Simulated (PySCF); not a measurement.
# How long does PBE0 take for H6OF3?

H6OF3 (SMILES F.F.F.[OH3+]) has 10 atoms, and is taken here with a charge of +1 and with spin multiplicity 1. An NMR calculation at the PBE0/pcSseg-2 level (228 basis functions) took 19 s in PySCF, on 1 thread of an Arm Neoverse V2.

Neighbour distances: F–H 0.93 Å, O–H 0.99 to 1.00 Å. No bond of normal length joins H3O, HF, HF and HF, which come within 1.58 Å. TDDFT calculation with polarisability, computed with PySCF 2.14.0 (with in-house routines). Settings: def2-SVPD (140 functions); density fitting. CAM-B3LYP (6 singlets and 2 triplets) took 14 s on 1 thread of an Arm Neoverse V2. Result: lowest singlet excitation 11.23 eV, HOMO–LUMO gap 15.28 eV.

The geometry is the same as above. NMR calculation with field gradients, run with PySCF 2.14.0 (with in-house routines). Settings: pcSseg-2 (228 functions); density fitting. PBE0 took 19 s on 1 thread of an Arm Neoverse V2. Result: mean H shielding 23.51 ppm, HOMO–LUMO gap 12.78 eV.

Each time is the wall time of a single run on a host shared with other jobs, which makes it rough. Results belong to these settings; their convergence is not shown here.
